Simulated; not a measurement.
Timings for CH10B2Si2: PBE, CCSD(T) and more

CH10B2Si2 has 15 atoms, and is taken here as neutral and with spin multiplicity 1. A run at the CCSD(T)/def2-TZVPP level (317 basis functions) took 3.6 min, on 4 threads of an Intel Xeon 6975P-C (Granite Rapids). Every run below took under five minutes.

Neighbour distances include: Si–C 1.94 Å, B–Si 2.02 to 2.25 Å, B–C 1.51 Å, Si–H 1.48 to 1.66 Å. Single points, computed with an electronic-structure code. Each one ran with 4 threads of an Intel Xeon 6975P-C (Granite Rapids).

Method     Basis                       Energy (hartree)  Correlation energy (hartree)  HOMO–LUMO gap (eV)  Dipole (D)  Wall time  Notes
PBE-D4     def2-TZVPP (317 functions)  −672.36524        –                             3.71                1.32        2.1 s      also forces
r²SCAN-D4  def2-TZVPP (317 functions)  −672.69605        –                             4.19                1.38        3.5 s      also forces
PBE0-D4    def2-TZVPP (317 functions)  −672.44939        –                             5.71                –           2.5 s
ωB97M-V    def2-TZVPP (317 functions)  −672.68984        –                             9.69                1.51        9.0 s      also forces
ωB97X-V    def2-TZVPP (317 functions)  −672.69461        –                             10.10               –           6.0 s
B2PLYP     def2-TZVPP (317 functions)  −672.45473        –                             –                   –           5.0 s      13 frozen orbitals
MP2        def2-QZVPP (611 functions)  −671.63418        −0.71212                      –                   –           23 s       13 frozen orbitals
CCSD(T)    def2-TZVPP (317 functions)  −671.67301        −0.77321                      –                   –           3.6 min    13 frozen orbitals

On like hardware and at like settings, r²SCAN-D4/def2-TZVPP took about 1.6 times as long as PBE-D4/def2-TZVPP, and ωB97M-V/def2-TZVPP about 4.3 times. No ratio to PBE-D4/def2-TZVPP is drawn for the other higher levels, since the runs differ in settings.

The CCSD(T)/def2-TZVPP run was launched with:
    dft run in.yaml --threads 4 --pin off --events-out ev --progress --plain --max-ram 10444MiB

Times are wall-clock times, each measured once on a shared host, where other jobs can slow it. The program was a development build of December 2026, and later builds may differ in speed. Unless noted, its times include a search for a lower state from other starts. The results hold for the settings shown, and need not be converged.
